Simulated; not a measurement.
# Timings for Cu5: PBE, MP2 and more

Cu5 has 5 atoms, and is taken here with a charge of +1 and with spin multiplicity 3, which need not be its ground state. A run at the MP2/def2-TZVP level (225 basis functions) took 19 s, on 4 threads of an Arm Neoverse V2, building on an earlier run. Every run below took under a minute.

Neighbour distances: Cu–Cu 2.37 to 2.79 Å. Single points, computed with an electronic-structure code. Settings: unrestricted; no search from other starts. Each run used 4 threads of an Arm Neoverse V2.

| Method | Basis | Energy (hartree) | Correlation energy (hartree) | Wall time | Notes |
| --- | --- | --- | --- | --- | --- |
| PBE-D4 | def2-TZVP (225 functions) | −8201.27088 | – | 8.0 s | started from an earlier run |
| r²SCAN-D4 | def2-TZVP (225 functions) | −8202.40048 | – | 20 s | started from an earlier run |
| HF | STO-3G (90 functions) | −8102.39404 | – | 30 s |  |
| PBE0-D4 | def2-TZVP (225 functions) | −8201.22698 | – | 18 s | started from an earlier run |
| r²SCAN0-D4 | def2-TZVP (225 functions) | −8202.11247 | – | 28 s | started from an earlier run |
| B2PLYP | def2-TZVP (225 functions) | −8200.92822 | – | 21 s | 45 frozen orbitals; started from an earlier run |
| MP2 | def2-TZVP (225 functions) | −8196.62590 | −2.16028 | 19 s | 45 frozen orbitals; started from an earlier run |

No ratio to PBE-D4/def2-TZVP is drawn for the higher levels, because of a start from an earlier run. ⟨S²⟩ of the unrestricted determinant reaches 8.11, against 2.00 for a pure spin state.

The MP2/def2-TZVP run was launched with `dft run in.yaml --threads 4 --pin off --events-out ev --progress --plain --max-ram 8704MiB`.

Times are wall-clock times, each measured once on a host shared with other jobs, which makes it rough. The times of the program are those of a development build of December 2026. Results belong to these settings; their convergence is not shown here.
